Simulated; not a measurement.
# What r²SCAN and CCSD(T) cost for AlBPF

AlBPF (SMILES [F][Al][B-]#P) has 4 atoms, and is taken here with a charge of −1 and with spin multiplicity 2. A run at the CCSD(T)/def2-SVPD level (91 basis functions) took 13 s, on 2 threads of an Intel Xeon Platinum 8375C (Ice Lake). Every run below took under a minute.

Neighbour distances: Al–F 1.75 Å, B–P 1.71 Å, Al–B 2.06 Å. Single points, run with an electronic-structure code. Settings: unrestricted. Each run used 2 threads of an Intel Xeon Platinum 8375C (Ice Lake).
- PBE0 (def2-TZVPD, 163 functions; also forces): 6.9 s; energy −708.23354 hartree
- MP2 (def2-TZVPPD, 173 functions; 12 frozen orbitals): 22 s; energy −707.43095 hartree, correlation energy −0.53405 hartree
- CCSD(T) (def2-SVPD, 91 functions; 12 frozen orbitals): 13 s; energy −707.04981 hartree, correlation energy −0.49590 hartree

No ratio to PBE0/def2-TZVPD is drawn for MP2/def2-TZVPPD or CCSD(T)/def2-SVPD, since the runs differ in settings. ⟨S²⟩ of the unrestricted determinant reaches 1.37, against 0.75 for a pure spin state. The T1 diagnostic reaches 0.066, so coupled cluster is less dependable here than usual.

Another geometry was used too. Neighbour distances: Al–F 1.72 Å, B–P 1.68 Å, Al–B 2.03 Å. Single point, computed with an electronic-structure code. Settings: def2-SVPD (91 functions); unrestricted; no search from other starts. r²SCAN-D4 took 1.9 s on 2 threads of an Intel Xeon Platinum 8375C (Ice Lake). Result: energy −708.16038 hartree.

The CCSD(T)/def2-SVPD run was launched with `dft run input.yaml --threads 2 --pin off --max-ram 4350MiB --events-out events.jsonl --progress --plain --runs-dir runs`.

Each time is the wall time of a single run on a host shared with other jobs, which makes it rough. The times of the program are those of a development build of December 2026. Unless noted, its times include a search for a lower state from other starts. Results belong to these settings; their convergence is not shown here.
